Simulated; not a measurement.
# How long does r²SCAN take for Cs2IBrCl6?

The system is a crystal of composition Cs2IBrCl6. A run at the r²SCAN level (10 atoms, 4×4×4 k mesh) took 87 s, on 2 threads of an Intel Xeon at 2.5 GHz (Skylake/Cascade Lake). Every run below took under five minutes.

Cell: 10 atoms, space group Fm-3m, edges of 8.041 Å, angles of 60°, 36.76 Å³ per atom. Single points with forces, stress, Bader charges and fields on a grid, computed with an electronic-structure code. Settings: plane waves to 500 eV with PAW; a 4×4×4 k mesh; no spin polarisation. Each one ran with 2 threads of an Intel Xeon at 2.5 GHz (Skylake/Cascade Lake).

| Method | Gap (eV) | Pressure (GPa) | Largest force (eV/Å) | Wall time |
| --- | --- | --- | --- | --- |
| PBE | 0.83 | 0.1 | 0.021 | 77 s |
| r²SCAN | 0.93 | −0.7 | 0.117 | 87 s |

No ratio is drawn from the two times, since the runs differ in settings. From PBE to r²SCAN the gap goes from 0.83 to 0.93 eV.

The r²SCAN run was launched with `dft run input.yaml --threads 2 --pin off --max-ram 4096MiB --backend cpu --events-out ev --progress --plain --runs-dir out`.

Times are wall-clock times, each measured once on a shared host, where other jobs can slow it. The times of the program are those of a development build of December 2026. Gaps are read on the k mesh, which can miss the band edges. The results hold for the settings shown, and need not be converged.
